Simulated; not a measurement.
# The cost of calculations on C3F6NO4S2

C3F6NO4S2 (SMILES O=S1(=O)[N-]S(=O)(=O)C(F)(F)C(F)(F)C1(F)F) has 16 atoms, and is taken here with a charge of −1 and with spin multiplicity 3, which need not be its ground state. A run at the PBE0-D4/def2-SVP level (232 basis functions) finished in 11 s, on 6 threads of an Intel Xeon 6975P-C (Granite Rapids).

Neighbour distances include: S–O 1.46 to 1.47 Å, N–S 1.62 Å, C–S 1.88 Å, C–F 1.34 to 1.36 Å. Single points, run with an electronic-structure code. Settings: def2-SVP (232 functions); unrestricted; no search from other starts. Each one ran with 6 threads of an Intel Xeon 6975P-C (Granite Rapids).

| Method | Energy (hartree) | Wall time | Notes |
| --- | --- | --- | --- |
| PBE-D4 | −1862.70989 | 10 s | started from an earlier run |
| PBE0-D4 | −1862.70296 | 11 s |  |

No ratio is drawn from the two times, since the runs differ in settings. The highest filled level lies above zero in at least one run, where the extra charge is then held only by the finite basis.

The PBE0-D4 run was launched with `dft run in.yaml --threads 6 --pin off --events-out ev --progress --plain --max-ram 7833MiB`.

Times are wall-clock times, each measured once on a host shared with other jobs, which makes it rough. The times of the program are those of a development build of December 2026. The results hold for the settings shown, and need not be converged.
